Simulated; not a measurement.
# How long does r²SCAN take for GaAl2?

The system is a crystal of composition GaAl2. A run at the r²SCAN level (6 atoms, 10×10×4 k mesh) needed 25 s, on 1 thread of an Arm Neoverse V1. Every run below took under five minutes.

Cell: 6 atoms, space group P4/nmm, edges of 2.856, 2.856 and 12.651 Å, angles of 90°, 17.20 Å³ per atom. Single points with forces and stress, run with an electronic-structure code. Settings: a 10×10×4 k mesh; no spin polarisation. Each one ran with 1 thread of an Arm Neoverse V1.

| Method | Basis | Gap (eV) | Pressure (GPa) | Largest force (eV/Å) | Wall time | Notes |
| --- | --- | --- | --- | --- | --- | --- |
| PBE | PAW, 420 eV | none | 0.0 | 0.001 | 62 s | also bands on a path, DOS, Bader charges, populations and fields on a grid |
| r²SCAN | PAW, 500 eV | none | −3.3 | 0.047 | 25 s |  |

No ratio is drawn from the two times, since the runs differ in settings.

The r²SCAN run was launched with `dft run input.yaml --threads 1 --pin off --max-ram 2560MiB --backend cpu --events-out ev --progress --plain --runs-dir out`.

Times are wall-clock times, each measured once on a shared host, where other jobs can slow it. The times of the program are those of a development build of December 2026. Results belong to these settings; their convergence is not shown here.
